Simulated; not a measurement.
# Si3P4 at 3 levels of theory: results, times and hardware

The system is a crystal of composition Si3P4. A relaxation of cell and atoms at the r²SCAN level (7 atoms, 8×8×8 k mesh) finished in 65 s, on 2 threads of an Intel Xeon at 2.7 GHz. Every run below took under five minutes.

Starting cell: 7 atoms, space group P-43m, edges of 5.094 Å, angles of 90°, 18.89 Å³ per atom. Relaxations of cell and atoms, run with an electronic-structure code. Settings: an 8×8×8 k mesh; no spin polarisation. Each one ran with 2 threads of an Intel Xeon at 2.7 GHz.

| Method | Basis | Relaxed volume (Å³/atom) | Gap (eV) | Wall time |
| --- | --- | --- | --- | --- |
| PBE-D3(BJ) | PAW, 420 eV | 18.05 | 0.22 | 35 s |
| PBEsol | PAW, 420 eV | 18.18 | 0.14 | 31 s |
| r²SCAN | PAW, 500 eV | 18.74 | 0.61 | 65 s |

No ratio to PBE-D3(BJ) is drawn for r²SCAN, since the runs differ in settings.

The r²SCAN run was launched with `dft run input.yaml --threads 2 --pin off --max-ram 5120MiB --backend cpu --events-out ev --progress --plain --runs-dir out`.

Each time is the wall time of a single run on a host shared with other jobs, which makes it rough. The program was a development build of December 2026, and later builds may differ in speed. Gaps are read on the k mesh, which can miss the band edges. Results belong to these settings; their convergence is not shown here.
